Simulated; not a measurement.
# C2H4BF at 6 levels of theory: results, times and hardware

C2H4BF has 8 atoms, and is taken here as neutral and with spin multiplicity 1. A run at the CCSD(T)/def2-TZVPP level (180 basis functions) needed 38 s, on 2 threads of an Arm Neoverse V2. Every run below took under a minute.

Neighbour distances include: C–C 1.49 Å, B–C 1.36 to 1.41 Å, F–H 0.96 Å, C–H 1.08 Å. No bond of normal length joins C2HB, HF and H2, which come within 1.73 Å. Single points, computed with an electronic-structure code. Settings: def2-TZVPP (180 functions). Each run used 2 threads of an Arm Neoverse V2.
- PBE-D4: 1.4 s; energy −202.90676 hartree
- r²SCAN-D4: 2.9 s; energy −203.03307 hartree
- B3LYP-D4: 1.8 s; energy −203.16366 hartree
- PBE0-D4: 1.7 s; energy −202.91116 hartree, HOMO–LUMO gap 3.39 eV
- ωB97M-V: 5.5 s; energy −203.06786 hartree
- CCSD(T) (4 frozen orbitals): 38 s; energy −202.75638 hartree, correlation energy −0.74592 hartree

On like hardware and at like settings, r²SCAN-D4 took about 2.1 times as long as PBE-D4, ωB97M-V about 3.9 times and CCSD(T) about 27 times.

The CCSD(T) run was launched with `dft run in.yaml --threads 2 --pin off --events-out ev --progress --plain --max-ram 4352MiB`.

Times are wall-clock times, each measured once on a host shared with other jobs, which makes it rough. The times of the program are those of a development build of December 2026. Unless noted, its times include a search for a lower state from other starts. The results hold for the settings shown, and need not be converged.
